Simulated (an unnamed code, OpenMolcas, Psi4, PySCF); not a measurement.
# How long does SC-NEVPT2 take for C2F4O?

C2F4O (SMILES O=C(F)C(F)(F)F) has 7 atoms, and is taken here as neutral and with spin multiplicity 1. A run at the SC-NEVPT2(8,7)/6-31G* level (105 basis functions) took 13 s in the unnamed code, on 1 thread of an Arm Neoverse V2.

Neighbour distances: C–F 1.32 to 1.33 Å, C–O 1.17 Å, C–C 1.54 Å. Single points, run with the unnamed code. Hardware for each run: 1 thread of an Arm Neoverse V2.

| Method | Basis | Energy (hartree) | Correlation energy (hartree) | HOMO–LUMO gap (eV) | Wall time | Notes |
| --- | --- | --- | --- | --- | --- | --- |
| BLYP | cc-pVDZ (98 functions) | −550.76669 | – | 5.36 | 6.0 s |  |
| SVWN5 | cc-pVDZ (98 functions) | −547.11407 | – | 5.25 | 3.9 s |  |
| r²SCAN | cc-pVDZ (98 functions) | −550.60369 | – | 5.96 | 14 s |  |
| HF | cc-pVDZ (98 functions) | −548.38566 | – | 17.49 | 3.0 s |  |
| HSE06 | cc-pVDZ (98 functions) | −550.27877 | – | 7.49 | 8.1 s |  |
| PBE0 | cc-pVDZ (98 functions) | −550.30027 | – | 8.30 | 7.2 s |  |
| ωB97M-V | cc-pVDZ (98 functions) | −550.71176 | – | 13.18 | 71 s |  |
| PBE-QIDH | cc-pVDZ (98 functions) | −550.10424 | – | – | 12 s | 7 frozen orbitals |
| MP2 | cc-pVDZ (98 functions) | −549.55718 | −1.17152 | – | 3.9 s | 7 frozen orbitals |
| RPA@PBE | cc-pVDZ (98 functions) | −550.01228 | −1.69844 | – | 11 s | 7 frozen orbitals |
| SC-NEVPT2(8,7) | 6-31G* (105 functions) | −549.43010 | – | – | 13 s | low accuracy setting |
| CCSD(T) | cc-pVDZ (98 functions) | −549.59800 | −1.21233 | – | 56 s | 7 frozen orbitals |

With matching settings and hardware, PBE-QIDH/cc-pVDZ took about 1.9 times as long as BLYP/cc-pVDZ, MP2/cc-pVDZ about 0.65 times and RPA@PBE/cc-pVDZ about 1.8 times. A ratio under one can come from fewer iterations or a quieter host. No ratio to BLYP/cc-pVDZ is drawn for SC-NEVPT2(8,7)/6-31G* or CCSD(T)/cc-pVDZ, since the runs differ in settings. MP2/cc-pVDZ gives 97 % of the correlation energy of CCSD(T)/cc-pVDZ.

The geometry is the same as above. Single points, run with Psi4 1.11. Settings: cc-pVDZ (98 functions).

| Method | Energy (hartree) | Correlation energy (hartree) | HOMO–LUMO gap (eV) | Dipole (D) | Hardware | Notes |
| --- | --- | --- | --- | --- | --- | --- |
| PBE | −550.30192 | – | 5.34 | 0.72 | 1 thread, Intel Xeon 6975P-C (Granite Rapids) |  |
| r²SCAN | −550.60370 | – | 5.95 | 0.72 | 1 thread, Intel Xeon 6975P-C (Granite Rapids) | also forces |
| HF | −548.38566 | – | 17.49 | 0.69 | 1 thread, AMD EPYC 7R43 (Zen 3) |  |
| HSE06 | −550.34801 | – | 7.49 | 0.68 | 1 thread, Intel Xeon Platinum 8375C (Ice Lake) | also forces |
| B2PLYP | −550.41506 | – | – | – | 1 thread, AMD EPYC 7R43 (Zen 3) | 7 frozen orbitals; density fitting for correlation |
| MP2 | −549.55718 | −1.17152 | – | – | 1 thread, AMD EPYC 7R43 (Zen 3) | 7 frozen orbitals |
| MP3 | −549.55206 | −1.16640 | – | – | 1 thread, AMD EPYC 7R43 (Zen 3) | 7 frozen orbitals |
| CCSD | −549.56912 | −1.18346 | – | – | 1 thread, AMD EPYC 7R43 (Zen 3) | 7 frozen orbitals |

MP2 gives 99 % of the correlation energy of CCSD.

The geometry is the same as above. Single points, computed with OpenMolcas 26.06. Settings: cc-pVDZ (98 functions). Each run used 1 thread of an Intel Xeon 6975P-C (Granite Rapids).

| Method | Energy (hartree) | Correlation energy (hartree) | HOMO–LUMO gap (eV) | Dipole (D) | Notes |
| --- | --- | --- | --- | --- | --- |
| PBE | −550.30192 | – | 5.34 | 0.72 | also forces |
| r²SCAN | −550.60368 | – | 5.95 | 0.72 | also forces |
| HF | −548.38566 | – | 17.49 | 0.69 | also forces |
| PBE0 | −550.30027 | – | 8.30 | 0.68 | also forces |
| B2PLYP | −550.41499 | – | – | – | 7 frozen orbitals |
| MP2 | −549.55718 | −1.17152 | – | – | 7 frozen orbitals |
| CCSD(T) | −549.59800 | −1.21233 | – | – | 7 frozen orbitals; Cholesky decomposition |

Another geometry was used too. Neighbour distances: C–F 1.32 to 1.33 Å, C–O 1.18 Å, C–C 1.54 Å. NMR calculations, computed with PySCF 2.14.0 (with in-house routines). Settings: pcSseg-2 (252 functions); density fitting. Hardware for each run: 1 thread of an Arm Neoverse V1.

| Method | Mean C shielding (ppm) | HOMO–LUMO gap (eV) |
| --- | --- | --- |
| OPBE | 45.8 | 5.41 |
| B97-2 | 44.2 | 7.87 |

The SC-NEVPT2(8,7)/6-31G* run was launched with `dft run in.yaml --threads 1 --pin off --max-ram 3480MiB --events-out events.jsonl --progress --plain --runs-dir runs`.

Each time is the wall time of a single run on a shared host, where other jobs can slow it. The times of the unnamed code are those of a development build of December 2026. Unless noted, its times include a search for a lower state from other starts. The results hold for the settings shown, and need not be converged.
